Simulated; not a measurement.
# How long does r²SCAN take for FeBi?

The system is a crystal of composition FeBi. A relaxation of cell and atoms at the r²SCAN level (2 atoms, 13×13×13 k mesh) needed 3.2 min, on 1 thread of an Arm Neoverse V2.

Starting cell: 2 atoms, space group Fm-3m, edges of 3.845 Å, angles of 60°, 20.09 Å³ per atom. Relaxations of cell and atoms, run with an electronic-structure code. Settings: a 13×13×13 k mesh; spin-polarised.
- PBE (plane waves to 420 eV with PAW): 29 s on 2 threads of an Intel Xeon at 2.8 GHz (Skylake/Cascade Lake); relaxed volume 21.89 Å³/atom, no gap, net moment 2.69 μB
- PBEsol (plane waves to 420 eV with PAW; also fields on a grid): 20 s on 2 threads of an Arm Neoverse V1; relaxed volume 20.48 Å³/atom, no gap, net moment 2.49 μB
- r²SCAN (plane waves to 500 eV with PAW): 3.2 min on 1 thread of an Arm Neoverse V2; relaxed volume 23.64 Å³/atom, no gap, net moment 3.25 μB

No ratio to PBE is drawn for r²SCAN, since the runs differ in hardware and settings.

The r²SCAN run was launched with `dft run input.yaml --threads 1 --pin off --max-ram 3072MiB --backend cpu --events-out ev --progress --plain --runs-dir out`.

Times are wall-clock times, each measured once on a host shared with other jobs, which makes it rough. The times of the program are those of a development build of December 2026. With spin, its times can include a search for a lower state. The results hold for the settings shown, and need not be converged.
